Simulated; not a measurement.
# How long does PBE0 take for CH5GaSn?

CH5GaSn has 8 atoms, and is taken here as neutral and with spin multiplicity 1. A geometry optimisation at the PBE0/def2-SVP level (97 basis functions) needed 27 s, on 2 threads of an AMD EPYC 9R45 (Zen 5). Every run below took under a minute.

Neighbour distances at the start include: Ga–Sn 2.73 Å, Sn–C 2.06 Å, Sn–H 1.72 to 1.81 Å, Ga–H 1.54 Å. Geometry optimisations, run with an electronic-structure code. Settings: def2-SVP (97 functions); core potential.

| Method | Energy (hartree) | Dipole (D) | Wall time | Hardware |
| --- | --- | --- | --- | --- |
| PBE-D4 | −2179.58362 | 0.98 | 44 s | 2 threads, Arm Neoverse N1 |
| PBE0 | −2179.63673 | 0.95 | 27 s | 2 threads, AMD EPYC 9R45 (Zen 5) |

No cost ratio is given, since the runs differ in hardware and settings.

The PBE0 run was launched with `dft run input.yaml --threads 2 --pin off --max-ram 3072MiB --backend cpu --events-out ev --progress --plain --runs-dir out`.

Each time is the wall time of a single run on a host shared with other jobs, which makes it rough. The times of the program are those of a development build of December 2026. Unless noted, its times include a search for a lower state from other starts. The results hold for the settings shown, and need not be converged.
